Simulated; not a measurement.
# How long does CCSD(T) take for BSiN2H6Cl?

BSiN2H6Cl has 11 atoms, and is taken here as neutral and with spin multiplicity 1. A run at the CCSD(T)/def2-TZVPP level (261 basis functions) took 94 s, on 4 threads of an Intel Xeon Platinum 8259CL (Cascade Lake).

Neighbour distances include: Si–Cl 2.40 Å, B–Cl 2.04 Å, Si–N 1.69 Å, B–Si 1.94 Å. Single points, computed with an electronic-structure code. Each run used 4 threads of an Intel Xeon Platinum 8259CL (Cascade Lake).

| Method | Basis | Energy (hartree) | Correlation energy (hartree) | HOMO–LUMO gap (eV) | Dipole (D) | Wall time | Notes |
| --- | --- | --- | --- | --- | --- | --- | --- |
| LDA | def2-TZVPP (261 functions) | −883.97702 | – | 5.15 | – | 1.4 s |  |
| BLYP-D4 | def2-TZVPP (261 functions) | −887.78428 | – | 5.11 | – | 2.1 s |  |
| B97M-V | def2-TZVPP (261 functions) | −887.62762 | – | 5.70 | – | 7.5 s |  |
| r²SCAN-D4 | def2-TZVPP (261 functions) | −887.69543 | – | 5.81 | 4.45 | 4.4 s | also forces |
| CAM-B3LYP-D4 | def2-TZVPP (261 functions) | −887.78809 | – | 9.36 | – | 3.8 s |  |
| HSE06-D4 | def2-TZVPP (261 functions) | −887.37569 | – | 6.44 | – | 3.6 s |  |
| PBE0-D4 | def2-TZVPP (261 functions) | −887.39825 | – | 7.21 | – | 3.2 s |  |
| B2PLYP | def2-TZVPP (261 functions) | −887.46091 | – | – | – | 5.5 s | 13 frozen orbitals |
| MP2 | def2-QZVPP (491 functions) | −886.61754 | −0.91760 | – | – | 21 s | 13 frozen orbitals |
| RPA@PBE | def2-TZVPP (261 functions) | −887.02202 | −1.40816 | – | – | 6.0 s | 13 frozen orbitals |
| CCSD(T) | def2-TZVPP (261 functions) | −886.60730 | −0.93601 | – | – | 94 s | 13 frozen orbitals |

On like hardware and at like settings, B2PLYP/def2-TZVPP took about 4.1 times as long as LDA/def2-TZVPP, RPA@PBE/def2-TZVPP about 4.5 times and CCSD(T)/def2-TZVPP about 69 times. No ratio to LDA/def2-TZVPP is drawn for r²SCAN-D4/def2-TZVPP or MP2/def2-QZVPP, since the runs differ in settings.

The CCSD(T)/def2-TZVPP run was launched with `dft run in.yaml --threads 4 --pin off --events-out ev --progress --plain --max-ram 10444MiB`.

Times are wall-clock times, each measured once on a shared host, where other jobs can slow it. The program was a development build of December 2026, and later builds may differ in speed. Unless noted, its times include a search for a lower state from other starts. The results hold for the settings shown, and need not be converged.
